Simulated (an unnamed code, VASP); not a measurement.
# The cost of calculations on Ca11Mg5O16

The system is a periodic cell of composition Ca11Mg5O16. A run at the HSE06 level (64 atoms, 1×1×1 k mesh) took 10 min in VASP, on one NVIDIA H100 GPU and 4 MPI ranks on an AMD EPYC 7R13 (Zen 3).

Cell: 64 atoms, space group P1, edges of 9.221 Å, angles of 90°, 12.25 Å³ per atom. Single points with forces and stress, run with VASP 6.6.1. Settings: no spin polarisation.

| Method | Basis | k mesh | Gap (eV) | Pressure (GPa) | Largest force (eV/Å) | Wall time | Hardware | Notes |
| --- | --- | --- | --- | --- | --- | --- | --- | --- |
| PBEsol | PAW (Ca_sv, Mg, O), 600 eV | 1×1×1 shifted | 5.67 | 0.4 | 0.071 | 10 min | 1 MPI rank, Intel Xeon |  |
| HSE06 | PAW (Ca_sv, Mg, O), 520 eV | 1×1×1 | 5.85 | 3.5 | 0.181 | 10 min | 1 × NVIDIA H100 + 4 MPI ranks, AMD EPYC 7R13 (Zen 3) | PRECFOCK = Fast |

No ratio is drawn from the two times, since the runs differ in hardware and settings. The time of HSE06 includes a first step with PBE, which took 2.4 min. A busy host probably lengthened the run of HSE06.

The cell is the same as above. Single points with forces, populations and analysis of states, computed with the unnamed code. Settings: a 1×1×1 k mesh; no spin polarisation. Each run used 7 threads of an Arm Neoverse V2.

| Method | Basis | Gap (eV) | Largest force (eV/Å) |
| --- | --- | --- | --- |
| r²SCAN | PAW, 500 eV | 4.68 | 0.154 |
| HSE06 | PAW, 420 eV | 5.85 | 0.147 |

Each step of the HSE06 (VASP) run was launched with `mpirun -np 4 vasp_gam > vasp.out`.

Times are wall-clock times, each measured once on a shared host, where other jobs can slow it. Other jobs may have used the GPU too. The unnamed code was a development build of December 2026. Gaps are read on the k mesh, which can miss the band edges. The results hold for the settings shown, and need not be converged.
